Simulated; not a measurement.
# Si3NH8Br at 3 levels of theory: results, times and hardware

Si3NH8Br (SMILES [SiH3][SiH2]N[SiH2]Br) has 13 atoms, and is taken here as neutral and with spin multiplicity 1. A run at the CCSD(T)/def2-SVP level (140 basis functions) needed 65 s, on 2 threads of an AMD EPYC (Zen 3). Every run below took under five minutes.

Neighbour distances include: Si–Br 2.26 Å, Si–Si 2.36 Å, Si–N 1.73 to 1.77 Å, Si–H 1.50 to 1.51 Å. Single points, run with an electronic-structure code. Hardware for each run: 2 threads of an AMD EPYC (Zen 3).

| Method | Basis | Energy (hartree) | Correlation energy (hartree) | Wall time | Notes |
| --- | --- | --- | --- | --- | --- |
| MP2 | def2-TZVPP (317 functions) | −3499.34018 | −0.86248 | 34 s | 25 frozen orbitals |
| CCSD(T) | def2-SVP (140 functions) | −3498.56582 | −0.78445 | 65 s | 25 frozen orbitals |

No cost ratio is given, since the runs differ in settings.

Another geometry was used too. Neighbour distances include: Si–Br 2.22 Å, Si–Si 2.30 Å, Si–N 1.71 to 1.75 Å, Si–H 1.45 to 1.47 Å. Single point, computed with an electronic-structure code. Settings: def2-SVP (140 functions); no search from other starts. r²SCAN-D4 took 6.3 s on 2 threads of an AMD EPYC (Zen 3). Result: energy −3501.52685 hartree, HOMO–LUMO gap 5.62 eV.

The CCSD(T)/def2-SVP run was launched with `dft run input.yaml --threads 2 --pin off --max-ram 5220MiB --events-out events.jsonl --progress --plain --runs-dir runs`.

Each time is the wall time of a single run on a shared host, where other jobs can slow it. The program was a development build of December 2026, and later builds may differ in speed. Unless noted, its times include a search for a lower state from other starts. The results hold for the settings shown, and need not be converged.
